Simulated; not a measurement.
PtB at 11 levels of theory: results, times and hardware

PtB has 2 atoms, and is taken here as neutral and with spin multiplicity 6, which need not be its ground state. A run at the CCSDT(Q)/def2-TZVPP level (87 basis functions) finished in 34 s, on one NVIDIA H100 GPU and 2 threads of an AMD EPYC 7R13 (Zen 3). Every run below took under a minute.

Neighbour distances: Pt–B 1.88 Å. Single points, run with an electronic-structure code. Settings: def2-TZVPP (87 functions); unrestricted; core potential.

Method    Energy (hartree)  Correlation energy (hartree)  Wall time  Hardware                                            Notes
PBE       −143.90299        –                             16 s       1 thread, AMD EPYC 7R13 (Zen 3)
revPBE    −143.98735        –                             17 s       1 thread, AMD EPYC 7R13 (Zen 3)
r²SCAN    −143.95077        –                             24 s       1 thread, AMD EPYC 7R13 (Zen 3)
HF        −142.90261        –                             10 s       1 thread, AMD EPYC 7R13 (Zen 3)
B3LYP     −143.93847        –                             2.8 s      1 thread, AMD EPYC 7R13 (Zen 3)
PBE0      −143.85950        –                             2.9 s      1 thread, AMD EPYC 7R13 (Zen 3)
ωB97M-V   −143.78257        –                             20 s       1 thread, AMD EPYC 7R13 (Zen 3)
B2PLYP    −143.65664        –                             6.5 s      1 thread, AMD EPYC 7R13 (Zen 3)                     5 frozen orbitals
RPA@PBE   −143.42043        −0.54528                      22 s       1 thread, AMD EPYC 7R13 (Zen 3)                     5 frozen orbitals
CCSD(T)   −143.26662        −0.36401                      13 s       1 × NVIDIA H100 + 2 threads, AMD EPYC 7R13 (Zen 3)  5 frozen orbitals
CCSDT(Q)  −143.26785        −0.36524                      34 s       1 × NVIDIA H100 + 2 threads, AMD EPYC 7R13 (Zen 3)  5 frozen orbitals

No ratio to PBE is drawn for the higher levels, because of different hardware or searches for a lower state. CCSDT(Q) lies 1.23 millihartree below CCSD(T).

The CCSDT(Q) run was launched with:
    dft run in.yaml --threads 2 --pin off --events-out ev --progress --plain --max-ram 24576MiB --backend cuda --devices 0, --max-vram 18GiB

Times are wall-clock times, each measured once on a shared host, where other jobs can slow it. Other jobs may have used the GPU too. The program was a development build of December 2026, and later builds may differ in speed. Unless noted, its times include a search for a lower state from other starts. Results belong to these settings; their convergence is not shown here.
